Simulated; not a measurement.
# The cost of calculations on C3H7F2Ga

C3H7F2Ga (SMILES C[CH](C)[Ga]([F])[F]) has 13 atoms, and is taken here as neutral and with spin multiplicity 1. A run at the CCSD(T)/def2-SVP level (137 basis functions) took 28 s, on 4 threads of an Arm Neoverse V1.

Neighbour distances: Ga–F 1.75 Å, Ga–C 1.96 Å, C–C 1.52 Å, C–H 1.09 to 1.10 Å. Single points, run with an electronic-structure code. Each one ran with 4 threads of an Arm Neoverse V1.

| Method | Basis | Energy (hartree) | Correlation energy (hartree) | HOMO–LUMO gap (eV) | Dipole (D) | Wall time | Notes |
| --- | --- | --- | --- | --- | --- | --- | --- |
| LDA | def2-TZVPP (301 functions) | −2237.88036 | – | 5.37 | – | 1.9 s |  |
| BLYP-D4 | def2-TZVPP (301 functions) | −2243.31023 | – | 5.42 | – | 3.3 s |  |
| B97M-V | def2-TZVPP (301 functions) | −2242.86461 | – | 5.88 | – | 16 s |  |
| r²SCAN-D4 | def2-TZVPP (301 functions) | −2243.14126 | – | 6.06 | 3.83 | 8.0 s | also forces |
| HF | pcseg-2 (291 functions) | −2240.02606 | – | – | 4.01 | 6.0 s | also forces |
| CAM-B3LYP-D4 | def2-TZVPP (301 functions) | −2243.31909 | – | 9.88 | – | 6.5 s |  |
| HSE06-D4 | def2-TZVPP (301 functions) | −2242.70399 | – | 6.87 | – | 6.0 s |  |
| PBE0-D4 | def2-TZVPP (301 functions) | −2242.72051 | – | 7.65 | – | 5.5 s |  |
| PBE-QIDH | def2-TZVPP (301 functions) | −2242.34181 | – | – | – | 10 s | 14 frozen orbitals |
| MP2 | def2-TZVPP (301 functions) | −2241.29027 | −1.25516 | – | – | 6.5 s | 14 frozen orbitals |
| RPA@PBE | def2-TZVPP (301 functions) | −2241.91286 | −1.96635 | – | – | 9.0 s | 14 frozen orbitals |
| CCSD(T) | def2-SVP (137 functions) | −2240.48052 | −1.07729 | – | – | 28 s | 14 frozen orbitals |

At the same numerical settings on the same kind of machine, PBE-QIDH/def2-TZVPP took about 5.4 times as long as LDA/def2-TZVPP, MP2/def2-TZVPP about 3.5 times and RPA@PBE/def2-TZVPP about 4.9 times. No ratio to LDA/def2-TZVPP is drawn for r²SCAN-D4/def2-TZVPP or CCSD(T)/def2-SVP, since the runs differ in settings.

The CCSD(T)/def2-SVP run was launched with `dft run in.yaml --threads 4 --pin off --events-out ev --progress --plain --max-ram 11315MiB`.

Each time is the wall time of a single run on a shared host, where other jobs can slow it. The program was a development build of December 2026, and later builds may differ in speed. Unless noted, its times include a search for a lower state from other starts. The results hold for the settings shown, and need not be converged.
